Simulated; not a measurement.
# How long does RPA@PBE take for HfP2H6F4?

HfP2H6F4 has 13 atoms, and is taken here as neutral and with spin multiplicity 1. A run at the RPA@PBE/def2-TZVP level (274 basis functions) finished in 11 s, on 4 threads of an Arm Neoverse V1, building on an earlier run.

Neighbour distances: Hf–P 2.99 Å, Hf–F 1.92 to 1.94 Å, P–H 1.42 Å. Single points, computed with an electronic-structure code. Settings: def2-TZVP (274 functions); no search from other starts; core potential; started from an earlier run. Each one ran with 4 threads of an Arm Neoverse V1.

| Method | Energy (hartree) | Correlation energy (hartree) | HOMO–LUMO gap (eV) | Dipole (D) | Wall time | Notes |
| --- | --- | --- | --- | --- | --- | --- |
| PBE-D4 | −1133.57614 | – | 5.75 | 4.50 | 4.5 s | also forces |
| revPBE-D4 | −1134.05270 | – | 5.82 | – | 3.7 s |  |
| r²SCAN-D4 | −1134.06469 | – | 6.25 | – | 8.0 s |  |
| BHLYP-D4 | −1134.00936 | – | 10.07 | – | 7.0 s |  |
| PBE0-D4 | −1133.59688 | – | 7.93 | – | 6.5 s |  |
| r²SCANh-D4 | −1134.01808 | – | 7.05 | – | 11 s |  |
| MP2 | −1132.37333 | −1.62031 | – | – | 6.5 s | 14 frozen orbitals |
| RPA@PBE | −1133.15465 | −2.53043 | – | – | 11 s | 14 frozen orbitals |

No ratio to PBE-D4 is drawn for the higher levels, since the runs differ in settings.

The RPA@PBE run was launched with `dft run in.yaml --threads 4 --pin off --events-out ev --progress --plain --max-ram 4787MiB`.

Each time is the wall time of a single run on a shared host, where other jobs can slow it. The times of the program are those of a development build of December 2026. The results hold for the settings shown, and need not be converged.
